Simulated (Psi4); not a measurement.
# Timings for BSiH5F: PBE, TPSS and more

BSiH5F has 8 atoms, and is taken here as neutral and with spin multiplicity 2. A run at the TPSS/6-311+G** level (104 basis functions) took 73 s in Psi4, on 1 thread of an Intel Xeon Platinum 8488C (Sapphire Rapids).

Neighbour distances: B–Si 1.98 Å, B–F 1.46 Å, Si–H 1.49 to 1.50 Å, B–H 1.23 Å. Single points, run with Psi4 1.11. Settings: 6-311+G** (104 functions); unrestricted.
- BLYP: 30 s on 1 thread of an Intel Xeon Platinum 8488C (Sapphire Rapids); energy −417.13559 hartree, dipole 1.57 D
- PBE: 47 s on 1 thread of an AMD EPYC 7R13 (Zen 3); energy −416.86852 hartree, dipole 1.56 D
- TPSS: 73 s on 1 thread of an Intel Xeon Platinum 8488C (Sapphire Rapids); energy −417.21534 hartree, dipole 1.56 D

No ratio to PBE is drawn for TPSS, since the runs differ in hardware.

The TPSS run was launched with `python bfh5si.py`.

Each time is the wall time of a single run on a shared host, where other jobs can slow it. Results belong to these settings; their convergence is not shown here.
